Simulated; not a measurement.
# How long does CCSD(T) take for CH3Al2Br?

CH3Al2Br (SMILES [Al][CH2][AlH][Br]) has 7 atoms, and is taken here as neutral and with spin multiplicity 1. A run at the CCSD(T)/def2-SVP level (97 basis functions) took 5.4 s, on 1 thread of an Intel Xeon 6975P-C (Granite Rapids). Every run below took under ten seconds.

Neighbour distances: Al–Br 2.27 Å, Al–C 1.92 to 1.99 Å, Al–H 1.58 Å, C–H 1.11 Å. Single points, computed with an electronic-structure code. Each one ran with 1 thread of an Intel Xeon 6975P-C (Granite Rapids).
- PBE0 (def2-TZVPD, 207 functions; also forces): 8.4 s; energy −3098.42317 hartree, HOMO–LUMO gap 4.20 eV, dipole 2.21 D
- MP2 (def2-TZVPP, 205 functions; 20 frozen orbitals): 6.0 s; energy −3096.52949 hartree, correlation energy −0.57844 hartree
- CCSD(T) (def2-SVP, 97 functions; 20 frozen orbitals): 5.4 s; energy −3095.95070 hartree, correlation energy −0.52673 hartree

No ratio to PBE0/def2-TZVPD is drawn for MP2/def2-TZVPP or CCSD(T)/def2-SVP, since the runs differ in settings.

The CCSD(T)/def2-SVP run was launched with `dft run input.yaml --threads 1 --pin off --max-ram 2610MiB --events-out events.jsonl --progress --plain --runs-dir runs`.

Each time is the wall time of a single run on a shared host, where other jobs can slow it. The times of the program are those of a development build of December 2026. Unless noted, its times include a search for a lower state from other starts. The results hold for the settings shown, and need not be converged.
